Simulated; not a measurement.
# Timings for NaZnH: r²SCAN, CCSD(T) and more

NaZnH has 3 atoms, and is taken here as neutral and with spin multiplicity 1. A run at the CCSD(T)/def2-TZVPP level (110 basis functions) needed 7.8 s, on 1 thread of an Intel Xeon 6975P-C (Granite Rapids). Every run below took under ten seconds.

Neighbour distances: Na–Zn 2.77 Å, Na–H 1.90 Å. Single points, run with an electronic-structure code. Each one ran with 1 thread of an Intel Xeon 6975P-C (Granite Rapids).

| Method | Basis | Energy (hartree) | Correlation energy (hartree) | HOMO–LUMO gap (eV) | Dipole (D) | Wall time | Notes |
| --- | --- | --- | --- | --- | --- | --- | --- |
| PBE0 | def2-TZVPD (95 functions) | −1941.88519 | – | 2.98 | 7.39 | 2.3 s | also forces |
| CCSD(T) | def2-TZVPP (110 functions) | −1941.15753 | −0.97112 | – | – | 7.8 s | 6 frozen orbitals |

No ratio is drawn from the two times, since the runs differ in settings.

Another geometry was used too. Neighbour distances: Na–Zn 2.74 Å, Na–H 1.59 Å. Single point, computed with an electronic-structure code. Settings: def2-SVP (51 functions); no search from other starts. r²SCAN-D4 took 0.81 s on 1 thread of an Intel Xeon 6975P-C (Granite Rapids). Result: energy −1941.84832 hartree.

The CCSD(T)/def2-TZVPP run was launched with `dft run input.yaml --threads 1 --pin off --max-ram 2610MiB --events-out events.jsonl --progress --plain --runs-dir runs`.

Times are wall-clock times, each measured once on a shared host, where other jobs can slow it. The program was a development build of December 2026, and later builds may differ in speed. Unless noted, its times include a search for a lower state from other starts. The results hold for the settings shown, and need not be converged.
